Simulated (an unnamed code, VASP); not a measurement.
SrI2: results and run times by method

The system is a slab of composition SrI2. A run at the HSE06 level (3 atoms, 6×6×1 k mesh) took 57 s in the unnamed code, on one NVIDIA H100 GPU and 2 threads of an AMD EPYC 7R13 (Zen 3).

Cell: 3 atoms, edges of 4.806, 4.806 and 31.668 Å, angles of 90°, 90° and 120°. Single points with forces, stress and bands on a path, computed with the unnamed code. Settings: a 6×6×1 k mesh; no spin polarisation.

Method  Basis        Gap (eV)  Largest force (eV/Å)  Wall time  Hardware                                            Notes
PBE     PAW, 420 eV  4.32      0.038                 12 s       2 threads, Arm Neoverse N1
r²SCAN  PAW, 500 eV  4.83      0.001                 12 s       2 threads, AMD EPYC 7R13 (Zen 3)                    also fields on a grid
HF      PAW, 420 eV  10.61     0.361                 55 s       1 × NVIDIA H100 + 2 threads, AMD EPYC 7R13 (Zen 3)
HSE06   PAW, 420 eV  5.36      0.024                 57 s       1 × NVIDIA H100 + 2 threads, AMD EPYC 7R13 (Zen 3)
PBE0    PAW, 420 eV  6.07      0.026                 55 s       1 × NVIDIA H100 + 2 threads, AMD EPYC 7R13 (Zen 3)

No ratio to PBE is drawn for r²SCAN, HSE06 or PBE0, since the runs differ in hardware or settings. The gap is 1.04 eV wider with HSE06 than with PBE.

Another structure of this composition, at the start: 3 atoms, edges of 4.832, 4.832 and 31.668 Å, angles of 90°, 90° and 120°. Relaxations of the atoms and part of the cell, computed with the unnamed code. Settings: a 6×6×1 k mesh; no spin polarisation. Hardware for each run: one NVIDIA H100 GPU and 2 threads of an AMD EPYC 7R13 (Zen 3).

Method  Basis        Gap (eV)  Wall time
PBEsol  PAW, 420 eV  4.18      32 s
r²SCAN  PAW, 500 eV  4.83      29 s

No cost ratio is given, since the runs differ in settings.

Cell: 3 atoms, edges of 4.806, 4.806 and 31.668 Å, angles of 90°, 90° and 120°. Single points with forces and stress, run with VASP 6.6.1. Settings: a 6×6×1 k mesh; no spin polarisation. Hardware for each run: 1 MPI rank on an Intel Xeon.

Method  Basis                   Gap (eV)  Largest force (eV/Å)  Notes
PBE     PAW (I, Sr_sv), 400 eV  4.31      0.051
r²SCAN  PAW (I, Sr_sv), 440 eV  4.81      0.014                 also fields on a grid
PBE0    PAW (I, Sr_sv), 400 eV  6.07      0.021

The gap is 1.76 eV wider with PBE0 than with PBE.

The starting cell is the same as just above. Relaxation of the atoms and part of the cell, computed with the unnamed code. Further output: fields on a grid. Settings: plane waves to 420 eV with PAW; a 6×6×1 k mesh; no spin polarisation. HSE06 took 2.7 min on one NVIDIA H100 GPU and 2 threads of an AMD EPYC 7R13 (Zen 3). Result: gap 5.39 eV.

Each step of the PBE0 (VASP) run was launched with:
    mpirun -np 1 vasp_std > vasp.out

Each time is the wall time of a single run on a shared host, where other jobs can slow it. Other jobs may have used the GPU too. The times of the unnamed code are those of a development build of December 2026. Gaps lie between the cell's highest filled and lowest empty level on the k mesh. Results belong to these settings; their convergence is not shown here.
